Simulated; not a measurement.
# The cost of calculations on C3H6N2O

C3H6N2O (SMILES CN=C(O)C=N) has 12 atoms, and is taken here as neutral and with spin multiplicity 1. A run at the CCSD(T)/def2-TZVPP level (270 basis functions) finished in 4.6 min, on 4 threads of an Arm Neoverse V1.

Neighbour distances include: C–O 1.35 Å, C–N 1.26 to 1.44 Å, C–C 1.48 Å, O–H 0.97 Å. Single points, computed with an electronic-structure code. Each run used 4 threads of an Arm Neoverse V1.

| Method | Basis | Energy (hartree) | Correlation energy (hartree) | HOMO–LUMO gap (eV) | Dipole (D) | Wall time | Notes |
| --- | --- | --- | --- | --- | --- | --- | --- |
| PBE-D4 | def2-TZVPP (270 functions) | −302.39820 | – | 3.11 | 1.69 | 2.6 s | also forces |
| r²SCAN-D4 | def2-TZVPP (270 functions) | −302.58162 | – | 3.52 | 1.70 | 4.7 s | also forces |
| B3LYP-D4 | def2-TZVPP (270 functions) | −302.76559 | – | 5.15 | 1.71 | 4.6 s | also forces |
| PBE0-D4 | def2-TZVPP (270 functions) | −302.40553 | – | 5.61 | – | 3.0 s |  |
| ωB97X-V | def2-TZVPP (270 functions) | −302.65037 | – | 10.32 | – | 8.0 s |  |
| B2PLYP | def2-TZVPP (270 functions) | −302.50969 | – | – | – | 7.0 s | 6 frozen orbitals |
| MP2 | def2-QZVPP (522 functions) | −302.16403 | −1.20503 | – | – | 33 s | 6 frozen orbitals |
| CCSD(T) | def2-TZVPP (270 functions) | −302.15177 | −1.20638 | – | – | 4.6 min | 6 frozen orbitals |

With matching settings and hardware, r²SCAN-D4/def2-TZVPP took about 1.8 times as long as PBE-D4/def2-TZVPP, and B3LYP-D4/def2-TZVPP about 1.8 times. No ratio to PBE-D4/def2-TZVPP is drawn for the other higher levels, since the runs differ in settings.

The CCSD(T)/def2-TZVPP run was launched with `dft run in.yaml --threads 4 --pin off --events-out ev --progress --plain --max-ram 10444MiB`.

Times are wall-clock times, each measured once on a shared host, where other jobs can slow it. The times of the program are those of a development build of December 2026. Unless noted, its times include a search for a lower state from other starts. The results hold for the settings shown, and need not be converged.
